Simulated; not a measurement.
How long does CCSD(T) take for C2F2O?

C2F2O (SMILES F[C]1O[C+]1F) has 5 atoms, and is taken here with a charge of +1 and with spin multiplicity 2. A run at the CCSD(T)/def2-SVP level (70 basis functions) finished in 25 s, on 1 thread of an Intel Xeon at 2.5 GHz (Skylake/Cascade Lake).

Neighbour distances: C–F 1.23 Å, C–O 1.39 Å, C–C 1.31 Å. Single points, computed with an electronic-structure code. Settings: unrestricted. Each one ran with 1 thread of an Intel Xeon at 2.5 GHz (Skylake/Cascade Lake).

Method   Basis                       Energy (hartree)  Correlation energy (hartree)  Wall time  Notes
MP2      def2-TZVPP (155 functions)  −350.11784        −0.99198                      13 s       5 frozen orbitals
CCSD(T)  def2-SVP (70 functions)     −349.49825        −0.81523                      25 s       5 frozen orbitals

No ratio is drawn from the two times, since the runs differ in settings.

Another geometry was used too. Neighbour distances: C–F 1.24 Å, C–O 1.40 Å, C–C 1.33 Å. Single point, computed with an electronic-structure code. Settings: def2-SVP (70 functions); unrestricted; no search from other starts. r²SCAN-D4 took 4.8 s on 1 thread of an Intel Xeon at 2.5 GHz (Skylake/Cascade Lake). Result: energy −350.17521 hartree.

The CCSD(T)/def2-SVP run was launched with:
    dft run input.yaml --threads 1 --pin off --max-ram 2610MiB --events-out events.jsonl --progress --plain --runs-dir runs

Times are wall-clock times, each measured once on a shared host, where other jobs can slow it. The program was a development build of December 2026, and later builds may differ in speed. Unless noted, its times include a search for a lower state from other starts. The results hold for the settings shown, and need not be converged.
